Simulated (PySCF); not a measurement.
How long does B3LYP take for C3H12O3SSi2?

C3H12O3SSi2 (SMILES CO[SiH2]S[SiH](OC)OC) has 21 atoms, and is taken here as neutral and with spin multiplicity 1. A run at the B3LYP/def2-SVP level (198 basis functions) took 14 s in PySCF, on 1 thread of an Arm Neoverse V2. Every run below took under a minute.

Neighbour distances include: Si–S 2.15 Å, Si–O 1.61 Å, C–O 1.40 Å, Si–H 1.45 to 1.46 Å. NMR calculation, run with PySCF 2.14.0 (with in-house routines). Settings: 6-31G* (162 functions); density fitting. B97-2 took 23 s on 1 thread of an Arm Neoverse V2. Result: mean C shielding 146.5 ppm, mean H shielding 28.34 ppm, HOMO–LUMO gap 7.71 eV.

The geometry is the same as above. Single point, run with PySCF 2.14.0 (with in-house routines). Settings: def2-SVP (198 functions); density fitting. B3LYP took 14 s on 1 thread of an Arm Neoverse V2. Result: energy −1324.01004 hartree, HOMO–LUMO gap 7.49 eV, dipole 1.24 D.

Times are wall-clock times, each measured once on a shared host, where other jobs can slow it. Results belong to these settings; their convergence is not shown here.
